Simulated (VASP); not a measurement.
# Timings for K2I2: PBE and r²SCAN

The system is a slab of composition K2I2. A run at the r²SCAN level (4 atoms, 3×3×1 k mesh) needed 4.1 min in VASP, with 1 MPI rank on an AMD EPYC (Zen 5). Every run below took under five minutes.

Cell: 4 atoms, edges of 6.069, 4.291 and 22.034 Å, angles of 90°. Single point with forces and stress, run with VASP 6.6.1. Settings: plane waves to 440 eV with PAW (I, K_sv); a 3×3×1 k mesh; no spin polarisation. r²SCAN took 4.1 min with 1 MPI rank on an AMD EPYC (Zen 5). Result: gap 3.65 eV, largest force 0.191 eV/Å.

The time of r²SCAN includes a first step with PBE, which took 64 s.

Another structure of this composition: 4 atoms, edges of 4.996, 4.996 and 20.119 Å, angles of 90°, 90° and 60°. Single point with forces and stress, run with VASP 6.6.1. Settings: plane waves to 400 eV with PAW (I, K_sv); a 3×3×1 k mesh; no spin polarisation. PBE took 68 s with 1 MPI rank on an Intel Xeon. Result: no gap, largest force 0.786 eV/Å.

The forces show that the atoms are well away from equilibrium.

Each step of the r²SCAN run was launched with `mpirun -np 1 vasp_std > vasp.out`.

Each time is the wall time of a single run on a shared host, where other jobs can slow it. Gaps lie between the cell's highest filled and lowest empty level on the k mesh. The 3×3×1 mesh is coarse, and a denser one would cost more. Results belong to these settings; their convergence is not shown here.
